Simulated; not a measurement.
# What PBE and CCSD(T) cost for C4H7Ga

C4H7Ga has 12 atoms, and is taken here as neutral and with spin multiplicity 1. A run at the CCSD(T)/def2-TZVP level (214 basis functions) finished in 89 s, on 4 threads of an Intel Xeon Platinum 8259CL (Cascade Lake), building on an earlier run.

Neighbour distances: Ga–C 1.93 to 1.96 Å, C–C 1.22 Å, C–H 1.08 to 1.10 Å. Single points, run with an electronic-structure code. Settings: no search from other starts. Each run used 4 threads of an Intel Xeon Platinum 8259CL (Cascade Lake).

| Method | Basis | Energy (hartree) | Correlation energy (hartree) | HOMO–LUMO gap (eV) | Dipole (D) | Wall time | Notes |
| --- | --- | --- | --- | --- | --- | --- | --- |
| PBE-D4 | def2-TZVP (214 functions) | −2080.98724 | – | 4.22 | – | 2.1 s | started from an earlier run |
| r²SCAN-D4 | def2-TZVP (214 functions) | −2081.38407 | – | 4.67 | 0.61 | 4.6 s | started from an earlier run; also forces |
| HF | def2-TZVP (214 functions) | −2078.80201 | – | 11.90 | – | 2.2 s | started from an earlier run |
| B3LYP-D4 | 6-31G (77 functions) | −2081.14252 | – | 5.74 | – | 1.4 s |  |
| LC-ωPBE | def2-TZVP (214 functions) | −2081.13036 | – | 11.04 | – | 3.1 s | started from an earlier run |
| PBE0-D4 | def2-TZVP (214 functions) | −2081.04639 | – | 6.22 | – | 3.0 s | started from an earlier run |
| B2PLYP | def2-TZVP (214 functions) | −2080.97952 | – | – | – | 6.0 s | 13 frozen orbitals; started from an earlier run |
| RPA@PBE | def2-TZVP (214 functions) | −2080.14122 | −1.40162 | – | – | 4.0 s | 13 frozen orbitals; started from an earlier run |
| CCSD(T) | def2-TZVP (214 functions) | −2079.74497 | −0.94293 | – | – | 89 s | 13 frozen orbitals; started from an earlier run |

No ratio to PBE-D4/def2-TZVP is drawn for the higher levels, because of different settings or a start from an earlier run.

The CCSD(T)/def2-TZVP run was launched with `dft run in.yaml --threads 4 --pin off --events-out ev --progress --plain --max-ram 8704MiB`.

Each time is the wall time of a single run on a host shared with other jobs, which makes it rough. The program was a development build of December 2026, and later builds may differ in speed. The results hold for the settings shown, and need not be converged.
